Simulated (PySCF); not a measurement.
# TbB2H8: results and run times by method

TbB2H8 has 11 atoms, and is taken here with a charge of +2 and with spin multiplicity 1. A run at the B3LYP level (98 basis functions) finished in 6.0 s in PySCF, on 2 threads of an Arm Neoverse V1, building on an earlier run. Every run below took under ten seconds.

Neighbour distances: Tb–B 2.28 Å, Tb–H 2.00 to 2.14 Å, B–H 1.20 to 1.31 Å. Single points with forces, run with PySCF 2.14.0. Settings: Tb lcecp-2-SVP with ECP53, B def2-SVP, H def2-SVP (98 functions); density fitting; 7 f electrons in the core, outside the multiplicity; started from an earlier run. Each one ran with 2 threads of an Arm Neoverse V1.

| Method | Energy (hartree) | HOMO–LUMO gap (eV) | Wall time |
| --- | --- | --- | --- |
| PBE | −96.96624 | 2.89 | 6.9 s |
| B3LYP | −97.07653 | 4.63 | 6.0 s |

No cost ratio is given, because of a start from an earlier run.

The B3LYP run was launched with `OMP_NUM_THREADS=2 python run.py`.

Times are wall-clock times, each measured once on a host shared with other jobs, which makes it rough. Results belong to these settings; their convergence is not shown here.
